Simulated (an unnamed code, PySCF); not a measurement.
# COS: results and run times by method

COS has 3 atoms, and is taken here with a charge of −1 and with spin multiplicity 2.

Neighbour distances: C–S 1.71 Å, C–O 1.21 Å. Single points, computed with the unnamed code. Settings: def2-TZVPP (104 functions); unrestricted. Hardware for each run: 1 thread of an Arm Neoverse V2.

| Method | Energy (hartree) | Correlation energy (hartree) | Wall time | Notes |
| --- | --- | --- | --- | --- |
| BLYP | −511.58386 | – | 1.6 s |  |
| PBE | −511.30795 | – | 1.6 s |  |
| r²SCAN | −511.51363 | – | 4.2 s |  |
| HF | −510.31989 | – | 1.1 s |  |
| B3LYP | −511.61417 | – | 2.0 s |  |
| PBE0-D4 | −511.33152 | – | 2.0 s |  |
| ωB97M-V | −511.54093 | – | 7.5 s |  |
| B2PLYP | −511.39003 | – | 3.9 s | 7 frozen orbitals |
| MP2 | −510.86048 | −0.54058 | 1.2 s | 7 frozen orbitals |
| RPA@PBE | −511.13414 | −0.85728 | 2.5 s | 7 frozen orbitals |
| CCSD(T) | −510.90367 | −0.58377 | 9.9 s | 7 frozen orbitals |

No ratio to PBE is drawn for the higher levels, because of different settings or searches for a lower state. MP2 gives 93 % of the correlation energy of CCSD(T).

Another geometry was used too. Neighbour distances: C–S 1.70 Å, C–O 1.21 Å. Single points, run with PySCF 2.14.0 (with in-house routines). Settings: ma-def2-TZVP (111 functions); unrestricted.

| Method | Energy (hartree) | Correlation energy (hartree) | Notes |
| --- | --- | --- | --- |
| BLYP-D3(BJ) | −511.59844 | – | density fitting |
| HF | −510.32550 | – | density fitting |
| B3LYP-D3(BJ) | −511.62570 | – | density fitting |
| MP2 | −510.86556 | −0.53996 | 7 frozen orbitals |
| CCSD(T) | −510.90932 | −0.58372 | 7 frozen orbitals |

The highest filled level lies above zero in at least one run, where the extra charge is then held only by the finite basis. MP2 gives 93 % of the correlation energy of CCSD(T).

The CCSD(T)/def2-TZVPP run was launched with `dft run run.yaml --threads 1 --pin off --max-ram 3480MiB --events-out events.jsonl --progress --plain --runs-dir runs`.

Times are wall-clock times, each measured once on a shared host, where other jobs can slow it. The times of the unnamed code are those of a development build of December 2026. Unless noted, its times include a search for a lower state from other starts. The results hold for the settings shown, and need not be converged.
